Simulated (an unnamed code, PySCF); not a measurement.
# The cost of calculations on C3H8GeS

C3H8GeS (SMILES C=C[CH2][GeH2][SH]) has 13 atoms, and is taken here as neutral and with spin multiplicity 1. A run at the CCSD(T)/def2-SVP level (132 basis functions) took 8.7 s in the unnamed code, on 4 threads of an Intel Xeon Platinum 8375C (Ice Lake).

Neighbour distances include: Ge–S 2.24 Å, Ge–C 2.00 Å, C–C 1.35 to 1.49 Å, Ge–H 1.55 to 1.56 Å. Single points, run with the unnamed code. Hardware for each run: 4 threads of an Intel Xeon Platinum 8375C (Ice Lake).

| Method | Basis | Energy (hartree) | Correlation energy (hartree) | Wall time | Notes |
| --- | --- | --- | --- | --- | --- |
| MP2 | def2-TZVPP (295 functions) | −2592.15904 | −0.94318 | 5.1 s | 17 frozen orbitals |
| CCSD(T) | def2-SVP (132 functions) | −2591.54679 | −0.86266 | 8.7 s | 17 frozen orbitals |

No cost ratio is given, since the runs differ in settings.

Another geometry was used too. Neighbour distances include: Ge–S 2.21 Å, Ge–C 2.01 Å, C–C 1.32 to 1.48 Å, Ge–H 1.51 to 1.52 Å. TDDFT calculation with polarisability, run with PySCF 2.14.0 (with in-house routines). Settings: def2-SVPD (189 functions); density fitting; PBE0 (6 singlets and 2 triplets). Result: lowest singlet excitation 5.70 eV, HOMO–LUMO gap 6.80 eV.

Another geometry was used too. Neighbour distances include: Ge–S 2.21 Å, Ge–C 2.00 Å, C–C 1.32 to 1.48 Å, Ge–H 1.51 to 1.52 Å. Single point, computed with the unnamed code. Settings: def2-SVP (132 functions); no search from other starts. r²SCAN-D4 took 0.98 s on 4 threads of an Intel Xeon Platinum 8375C (Ice Lake). Result: energy −2593.74715 hartree.

The CCSD(T)/def2-SVP run was launched with `dft run input.yaml --threads 4 --pin off --max-ram 7830MiB --events-out events.jsonl --progress --plain --runs-dir runs`.

Each time is the wall time of a single run on a host shared with other jobs, which makes it rough. The unnamed code was a development build of December 2026, and later builds may differ in speed. Unless noted, its times include a search for a lower state from other starts. Results belong to these settings; their convergence is not shown here.
